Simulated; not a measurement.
# CH6B2S: results and run times by method

CH6B2S (SMILES BSBC) has 10 atoms, and is taken here as neutral and with spin multiplicity 1. A run at the CCSD(T)/def2-TZVPP level (219 basis functions) needed 38 s, on 2 threads of an Intel Xeon Platinum 8581C (Emerald Rapids). Every run below took under a minute.

Neighbour distances: B–S 1.79 to 1.81 Å, B–C 1.55 Å, C–H 1.09 to 1.10 Å, B–H 1.19 Å. Single points, run with an electronic-structure code. Hardware for each run: 2 threads of an Intel Xeon Platinum 8581C (Emerald Rapids).

| Method | Basis | Energy (hartree) | Correlation energy (hartree) | HOMO–LUMO gap (eV) | Dipole (D) | Wall time | Notes |
| --- | --- | --- | --- | --- | --- | --- | --- |
| LDA | def2-TZVPP (219 functions) | −487.32072 | – | 4.08 | – | 0.80 s |  |
| revPBE-D4 | def2-TZVPP (219 functions) | −489.59818 | – | 4.34 | – | 1.2 s |  |
| B97M-V | def2-TZVPP (219 functions) | −489.60405 | – | 4.98 | – | 4.5 s |  |
| r²SCAN-D4 | def2-TZVPP (219 functions) | −489.58987 | – | 4.88 | 1.13 | 2.5 s | also forces |
| BHLYP-D4 | def2-TZVPP (219 functions) | −489.63689 | – | 8.74 | – | 1.7 s |  |
| HSE06-D4 | def2-TZVPP (219 functions) | −489.40423 | – | 5.73 | – | 1.9 s |  |
| PBE0-D4 | def2-TZVPP (219 functions) | −489.41880 | – | 6.51 | – | 1.6 s |  |
| B2PLYP | def2-TZVPP (219 functions) | −489.45721 | – | – | – | 3.1 s | 8 frozen orbitals |
| MP2 | def2-QZVPP (421 functions) | −488.95124 | −0.59441 | – | – | 14 s | 8 frozen orbitals |
| RPA@PBE | def2-TZVPP (219 functions) | −489.29085 | −0.99126 | – | – | 3.0 s | 8 frozen orbitals |
| CCSD(T) | def2-TZVPP (219 functions) | −488.97418 | −0.63274 | – | – | 38 s | 8 frozen orbitals |

With matching settings and hardware, B2PLYP/def2-TZVPP took about 2.4 times as long as revPBE-D4/def2-TZVPP, RPA@PBE/def2-TZVPP about 2.4 times and CCSD(T)/def2-TZVPP about 30 times. No ratio to revPBE-D4/def2-TZVPP is drawn for r²SCAN-D4/def2-TZVPP or MP2/def2-QZVPP, since the runs differ in settings.

The CCSD(T)/def2-TZVPP run was launched with `dft run in.yaml --threads 2 --pin off --events-out ev --progress --plain --max-ram 4352MiB`.

Each time is the wall time of a single run on a shared host, where other jobs can slow it. The program was a development build of December 2026, and later builds may differ in speed. Unless noted, its times include a search for a lower state from other starts. The results hold for the settings shown, and need not be converged.
